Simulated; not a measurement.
# What PBE and r²SCAN cost for Y5Ge3

The system is a crystal of composition Y5Ge3. A relaxation of cell and atoms at the r²SCAN level (16 atoms, 6×6×6 k mesh) took 2.4 min, on 4 threads of an Intel Xeon Platinum 8375C (Ice Lake). Every run below took under ten minutes.

Starting cell: 16 atoms, space group P6_3/mcm, edges of 8.493, 8.493 and 6.445 Å, angles of 90°, 90° and 120°, 25.17 Å³ per atom. Relaxations of cell and atoms, computed with an electronic-structure code. Further output: fields on a grid. Settings: a 6×6×6 k mesh; no spin polarisation.

| Method | Basis | Relaxed volume (Å³/atom) | Gap (eV) | Wall time | Hardware |
| --- | --- | --- | --- | --- | --- |
| PBE | PAW, 420 eV | 25.28 | none | 6.0 min | 1 thread, Arm Neoverse V2 |
| r²SCAN | PAW, 500 eV | 25.17 | none | 2.4 min | 4 threads, Intel Xeon Platinum 8375C (Ice Lake) |

No cost ratio is given, since the runs differ in hardware and settings.

The r²SCAN run was launched with `dft run input.yaml --threads 4 --pin off --max-ram 10240MiB --backend cpu --events-out ev --progress --plain --runs-dir out`.

Each time is the wall time of a single run on a host shared with other jobs, which makes it rough. The program was a development build of December 2026, and later builds may differ in speed. The results hold for the settings shown, and need not be converged.
